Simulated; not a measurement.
# Si9AsH15 at 10 levels of theory: results, times and hardware

Si9AsH15 has 25 atoms, and is taken here as neutral and with spin multiplicity 1. A run at the CCSD(T)/def2-TZVPP level needed 8.6 min, on one NVIDIA H100 GPU and 4 threads of an AMD EPYC 7R13 (Zen 3). Every run below took under ten minutes.

Neighbour distances: Si–As 2.38 Å, Si–Si 2.35 to 2.37 Å, As–H 1.53 Å, Si–H 1.50 Å. Single points, computed with an electronic-structure code. Settings: def2-TZVPP. Hardware for each run: one NVIDIA H100 GPU and 4 threads of an AMD EPYC 7R13 (Zen 3).

| Method | Energy (hartree) | Dipole (D) | Wall time | Notes |
| --- | --- | --- | --- | --- |
| LDA | −4836.71288 | 0.40 | 4.2 s | also forces |
| PBE-D4 | −4848.85577 | 0.37 | 4.3 s | also forces |
| B97M-V | −4849.44103 | 0.45 | 5.5 s | also forces |
| r²SCAN-D4 | −4850.27066 | 0.40 | 4.0 s | also forces |
| B3LYP-D4 | −4850.78438 | 0.34 | 5.2 s | also forces |
| PBE0-D4 | −4849.18220 | 0.40 | 6.3 s | also forces |
| ωB97M-V | −4850.13995 | 0.38 | 8.2 s | also forces |
| B2PLYP | −4849.00188 | – | 5.6 s |  |
| MP2 | −4844.82943 | – | 2.9 s |  |
| CCSD(T) | −4845.04755 | – | 8.6 min |  |

No ratio to PBE-D4 is drawn for the higher levels, because of different settings or a GPU on a shared host.

Each time is the wall time of a single run on a shared host, where other jobs can slow it. Other jobs may have used the GPU too. The times of the program are those of a development build of December 2026. Unless noted, its times include a search for a lower state from other starts. Results belong to these settings; their convergence is not shown here.
